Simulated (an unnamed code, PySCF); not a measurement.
# C2H11BN2: results and run times by method

C2H11BN2 (SMILES BN(C)C.N) has 16 atoms, and is taken here as neutral and with spin multiplicity 1.

Neighbour distances include: C–N 1.45 Å, B–N 1.38 Å, N–H 1.01 Å, C–H 1.09 Å. No bond of normal length joins C2H8BN and NH3, which come within 2.47 Å. Single points, run with the unnamed code. Each run used 2 threads of an Intel Xeon at 2.7 GHz.
- r²SCAN-D4 (def2-SVP, 125 functions; no search from other starts): 2.4 s; energy −216.90002 hartree
- HF (STO-3G, 36 functions): 0.31 s; energy −213.07416 hartree

No ratio is drawn from the two times, since the runs differ in settings.

Another geometry was used too. Neighbour distances include: C–N 1.45 Å, B–N 1.38 Å, N–H 1.01 Å, C–H 1.09 Å. No bond of normal length joins C2H8BN and NH3, which come within 2.50 Å. NMR calculation with field gradients and fields on a grid, computed with PySCF 2.14.0 (with in-house routines). Settings: pcSseg-1 (140 functions); density fitting; PBE0. Result: mean C shielding 139.7 ppm, mean H shielding 29.06 ppm, HOMO–LUMO gap 7.46 eV.

The r²SCAN-D4/def2-SVP run was launched with `dft run input.yaml --threads 2 --pin off --max-ram 4350MiB --events-out events.jsonl --progress --plain --runs-dir runs`.

Times are wall-clock times, each measured once on a shared host, where other jobs can slow it. The unnamed code was a development build of December 2026, and later builds may differ in speed. Unless noted, its times include a search for a lower state from other starts. Results belong to these settings; their convergence is not shown here.
